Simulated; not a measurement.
# What PBE and CCSDT(Q) cost for P3H

P3H has 4 atoms, and is taken here with a charge of +1 and with spin multiplicity 2. A run at the CCSDT(Q)/cc-pVDZ level (59 basis functions) took 7.3 min, on 1 thread of an Intel Xeon at 2.5 GHz.

Neighbour distances: P–P 1.89 to 2.03 Å, P–H 1.43 Å. Single points, computed with an electronic-structure code. Settings: cc-pVDZ (59 functions). Each one ran with 1 thread of an Intel Xeon at 2.5 GHz.

| Method | Energy (hartree) | Correlation energy (hartree) | Wall time | Notes |
| --- | --- | --- | --- | --- |
| PBE | −1023.83786 | – | 4.4 s | unrestricted |
| r²SCAN | −1024.22454 | – | 11 s | unrestricted; also forces |
| HF | −1022.47383 | – | 7.5 s | unrestricted |
| B3LYP | −1024.35143 | – | 6.5 s | unrestricted |
| HSE06 | −1023.89272 | – | 8.6 s | unrestricted |
| r²SCAN0 | −1024.20363 | – | 15 s | unrestricted |
| B2PLYP | −1023.90764 | – | 10 s | 15 frozen orbitals; unrestricted |
| MP2 | −1022.78305 | −0.33574 | 10 s | 15 frozen orbitals; restricted open-shell |
| RPA@PBE | −1022.98482 | −0.56150 | 7.0 s | 15 frozen orbitals; unrestricted |
| CCSD(T) | −1022.83757 | −0.39026 | 58 s | 15 frozen orbitals; restricted open-shell; also forces |
| CCSDT(Q) | −1022.84156 | −0.36772 | 7.3 min | 15 frozen orbitals; unrestricted |

No ratio to PBE is drawn for the higher levels, because of different settings or searches for a lower state. ⟨S²⟩ of the unrestricted determinant reaches 1.45, against 0.75 for a pure spin state. MP2 gives 86 % of the correlation energy of CCSD(T). The T1 diagnostic reaches 0.078, so coupled cluster is less dependable here than usual. A busy host probably lengthened the run of MP2.

The CCSDT(Q) run was launched with `dft run in.yaml --threads 1 --pin off --events-out ev --progress --plain --max-ram 2393MiB`.

Times are wall-clock times, each measured once on a host shared with other jobs, which makes it rough. The times of the program are those of a development build of December 2026. Unless noted, its times include a search for a lower state from other starts. Results belong to these settings; their convergence is not shown here.
